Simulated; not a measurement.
# Timings for ScZr7O16: PBE, HSE06 and more

The system is a supercell of composition ScZr7O16 with a charge of −1 per cell. A run at the HSE06 level (24 atoms, 1×1×1 shifted k mesh) took 14 s, on 8 threads of an Arm Neoverse V1, building on an earlier run. Every run below took under a minute.

Cell: 24 atoms, edges of 7.358 Å, angles of 121°, 121° and 88.2°, 11.55 Å³ per atom. Single points with forces, computed with an electronic-structure code. Settings: a 1×1×1 shifted k mesh; no spin polarisation. Each one ran with 8 threads of an Arm Neoverse V1.

| Method | Basis | Gap (eV) | Largest force (eV/Å) | Wall time | Notes |
| --- | --- | --- | --- | --- | --- |
| PBE | PAW (an earlier set), 550 eV | 4.93 | 0.005 | 2.7 s |  |
| r²SCAN | PAW (an earlier set), 500 eV | 5.43 | 0.050 | 3.5 s |  |
| HSE06 | PAW (an earlier set), 420 eV | 6.60 | 0.140 | 14 s | started from an earlier run; also populations and analysis of states |

No ratio to PBE is drawn for r²SCAN or HSE06, since the runs differ in settings.

The HSE06 run was launched with `dft run input.yaml --threads 8 --pin off --max-ram 18841MiB --backend cpu --events-out ev --progress --plain --runs-dir out`.

Times are wall-clock times, each measured once on a shared host, where other jobs can slow it. The program was a development build of December 2026, and later builds may differ in speed. Gaps lie between the cell's highest filled and lowest empty level on the k mesh. The 1×1×1 mesh is coarse, and a denser one would cost more. The results hold for the settings shown, and need not be converged.
